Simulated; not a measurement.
# The cost of calculations on CH6BGaO

CH6BGaO (SMILES [BH2][GaH][O]C) has 10 atoms, and is taken here as neutral and with spin multiplicity 1. A run at the CCSD(T)/def2-TZVPP level (225 basis functions) took 93 s, on 4 threads of an Arm Neoverse V2. Every run below took under five minutes.

Neighbour distances include: Ga–O 1.79 Å, Ga–B 2.08 Å, C–O 1.40 Å, Ga–H 1.57 Å. Single points, run with an electronic-structure code. Hardware for each run: 4 threads of an Arm Neoverse V2.

| Method | Basis | Energy (hartree) | Correlation energy (hartree) | HOMO–LUMO gap (eV) | Dipole (D) | Wall time | Notes |
| --- | --- | --- | --- | --- | --- | --- | --- |
| LDA | def2-TZVPP (225 functions) | −2062.39522 | – | 2.63 | – | 1.0 s |  |
| revPBE-D4 | def2-TZVPP (225 functions) | −2066.49233 | – | 2.83 | – | 1.6 s |  |
| B97M-V | def2-TZVPP (225 functions) | −2066.28123 | – | 3.39 | – | 7.5 s |  |
| r²SCAN-D4 | def2-TZVPP (225 functions) | −2066.56798 | – | 3.42 | 0.84 | 3.5 s | also forces |
| BHLYP-D4 | def2-TZVPP (225 functions) | −2066.56878 | – | 7.53 | – | 2.2 s |  |
| HSE06-D4 | def2-TZVPP (225 functions) | −2066.23110 | – | 4.43 | – | 2.2 s |  |
| PBE0-D4 | def2-TZVPP (225 functions) | −2066.24025 | – | 5.22 | – | 2.0 s |  |
| PBE-QIDH | def2-TZVPP (225 functions) | −2065.87912 | – | – | – | 3.8 s | 12 frozen orbitals |
| MP2 | def2-QZVPP (440 functions) | −2065.25716 | −1.02622 | – | – | 15 s | 12 frozen orbitals |
| RPA@PBE | def2-TZVPP (225 functions) | −2065.34684 | −1.22827 | – | – | 4.3 s | 12 frozen orbitals |
| CCSD(T) | def2-TZVPP (225 functions) | −2064.98615 | −0.80264 | – | – | 93 s | 12 frozen orbitals |

With matching settings and hardware, PBE-QIDH/def2-TZVPP took about 3.8 times as long as LDA/def2-TZVPP, RPA@PBE/def2-TZVPP about 4.3 times and CCSD(T)/def2-TZVPP about 93 times. No ratio to LDA/def2-TZVPP is drawn for r²SCAN-D4/def2-TZVPP or MP2/def2-QZVPP, since the runs differ in settings.

The CCSD(T)/def2-TZVPP run was launched with `dft run in.yaml --threads 4 --pin off --events-out ev --progress --plain --max-ram 10444MiB`.

Each time is the wall time of a single run on a host shared with other jobs, which makes it rough. The times of the program are those of a development build of December 2026. Unless noted, its times include a search for a lower state from other starts. The results hold for the settings shown, and need not be converged.
